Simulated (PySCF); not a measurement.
# C5H13BSSi: results and run times by method

C5H13BSSi (SMILES [SiH3]SC1BCCCC1) has 21 atoms, and is taken here as neutral and with spin multiplicity 1. An NMR calculation at the PBE0/pcSseg-1 level (215 basis functions) took 99 s in PySCF, on 1 thread of an Arm Neoverse N1.

Neighbour distances include: Si–S 2.14 Å, C–S 1.84 Å, C–C 1.53 Å, B–C 1.56 to 1.58 Å. NMR calculations, run with PySCF 2.14.0 (with in-house routines). Settings: pcSseg-1 (215 functions); density fitting. Hardware for each run: 1 thread of an Arm Neoverse N1.

| Method | Mean C shielding (ppm) | Mean H shielding (ppm) | HOMO–LUMO gap (eV) | Wall time | Notes |
| --- | --- | --- | --- | --- | --- |
| B97-2 | 150.5 | 28.69 | 5.39 | 76 s |  |
| PBE0 | 150.8 | 28.54 | 5.60 | 99 s | also field gradients and fields on a grid |

No ratio is drawn from the two times, since the runs differ in settings.

Times are wall-clock times, each measured once on a host shared with other jobs, which makes it rough. Results belong to these settings; their convergence is not shown here.
